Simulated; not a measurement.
# The cost of calculations on Ta14AsN16

The system is a supercell of composition Ta14AsN16. A run at the r²SCAN level (31 atoms, 3×3×3 k mesh) finished in 22 s, on 8 threads of an Arm Neoverse V2.

Cell: 31 atoms, edges of 7.648 Å, angles of 109.5°, 11.11 Å³ per atom. Single points with forces, run with an electronic-structure code. Settings: a 3×3×3 k mesh; no spin polarisation. Each run used 8 threads of an Arm Neoverse V2.
- LDA (plane waves to 420 eV with PAW (an earlier set)): 17 s; no gap, largest force 0.368 eV/Å
- PBEsol (plane waves to 420 eV with PAW (an earlier set)): 17 s; no gap, largest force 0.169 eV/Å
- r²SCAN (plane waves to 500 eV with PAW (an earlier set)): 22 s; no gap, largest force 0.347 eV/Å

No ratio to LDA is drawn for r²SCAN, since the runs differ in settings.

The r²SCAN run was launched with `dft run input.yaml --threads 8 --pin off --max-ram 19783MiB --backend cpu --events-out ev --progress --plain --runs-dir out`.

Times are wall-clock times, each measured once on a host shared with other jobs, which makes it rough. The program was a development build of December 2026, and later builds may differ in speed. The results hold for the settings shown, and need not be converged.
